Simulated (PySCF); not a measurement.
# C6H5BF2 at 2 levels of theory: results, times and hardware

C6H5BF2 (SMILES FC1=CBC=CC=C1F) has 14 atoms, and is taken here as neutral and with spin multiplicity 1. A TDDFT calculation at the PBE0/def2-SVPD level (226 basis functions) took 33 s in PySCF, on 1 thread of an Arm Neoverse V2. Every run below took under a minute.

Neighbour distances include: C–F 1.35 Å, C–C 1.35 to 1.42 Å, B–C 1.52 to 1.53 Å, C–H 1.08 to 1.09 Å. TDDFT calculations with polarisability and fields on a grid, run with PySCF 2.14.0 (with in-house routines). Settings: def2-SVPD (226 functions); density fitting. Hardware for each run: 1 thread of an Arm Neoverse V2.
- KT2 (6 singlets): 42 s; lowest singlet excitation 4.33 eV, HOMO–LUMO gap 3.43 eV
- PBE0 (6 singlets and 2 triplets): 33 s; lowest singlet excitation 4.59 eV, HOMO–LUMO gap 5.11 eV

No cost ratio is given, since the runs differ in settings.

Times are wall-clock times, each measured once on a host shared with other jobs, which makes it rough. The results hold for the settings shown, and need not be converged.
